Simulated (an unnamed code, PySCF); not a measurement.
# What PBE cost for C24H12

C24H12 (SMILES c1cc2ccc3ccc4ccc5ccc6ccc1c1c2c3c4c5c61) has 36 atoms, and is taken here as neutral and with spin multiplicity 1.

Neighbour distances: C–C 1.37 to 1.42 Å, C–H 1.09 Å. NMR calculations, computed with PySCF 2.14.0 (with in-house routines). Settings: pcSseg-2 (1032 functions); density fitting. Hardware for each run: 4 threads of an Arm Neoverse V1.
- KT3: mean C shielding 58.1 ppm, mean H shielding 22.30 ppm, HOMO–LUMO gap 2.93 eV
- PBE0: mean C shielding 49.1 ppm, mean H shielding 21.83 ppm, HOMO–LUMO gap 4.30 eV

Another geometry was used too. Neighbour distances: C–C 1.37 to 1.43 Å, C–H 1.09 Å. Single points, computed with the unnamed code. Settings: def2-TZVP (816 functions). Hardware for each run: 8 threads of an Arm Neoverse V1.
- PBE: 24 s; energy −921.04404 hartree
- HF: 6.2 min; energy −916.23486 hartree
- B3LYP: 55 s; energy −922.20759 hartree

At the same numerical settings on the same kind of machine, B3LYP took about 2.2 times as long as PBE.

The B3LYP/def2-TZVP run was launched with `dft run input.yaml --threads 8 --pin off --max-ram 20480MiB --backend cpu --events-out ev --progress --plain --runs-dir out`.

Times are wall-clock times, each measured once on a host shared with other jobs, which makes it rough. The times of the unnamed code are those of a development build of December 2026. Unless noted, its times include a search for a lower state from other starts. The results hold for the settings shown, and need not be converged.
